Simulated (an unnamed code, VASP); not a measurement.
K3OCl: PBEsol and r²SCAN

The system is a crystal of composition K3OCl. A relaxation of cell and atoms at the r²SCAN+rVV10 level (10 atoms, 6×6×6 k mesh) needed 46 s in the unnamed code, on 4 threads of an Arm Neoverse V2.

Starting cell: 10 atoms, space group I4/mcm, edges of 7.232 Å, angles of 121.3°, 121.3° and 87.8°, 26.21 Å³ per atom. Relaxation of cell and atoms, computed with the unnamed code. Settings: plane waves to 500 eV with PAW; a 6×6×6 k mesh; no spin polarisation. r²SCAN+rVV10 took 46 s on 4 threads of an Arm Neoverse V2. Result: relaxed volume 26.03 Å³/atom, gap 1.55 eV.

The cell is the same as at the start above. Single point with forces and stress, run with VASP 6.6.1. Settings: plane waves to 600 eV with PAW (Cl, K_sv, O); a 4×4×4 k mesh; no spin polarisation; PBEsol. Result: gap 1.17 eV, pressure 0.1 GPa.

The r²SCAN+rVV10 run was launched with:
    dft run input.yaml --threads 4 --pin off --max-ram 4608MiB --backend cpu --events-out ev --progress --plain --runs-dir out

Times are wall-clock times, each measured once on a shared host, where other jobs can slow it. The times of the unnamed code are those of a development build of December 2026. Gaps are read on the k mesh, which can miss the band edges. The results hold for the settings shown, and need not be converged.
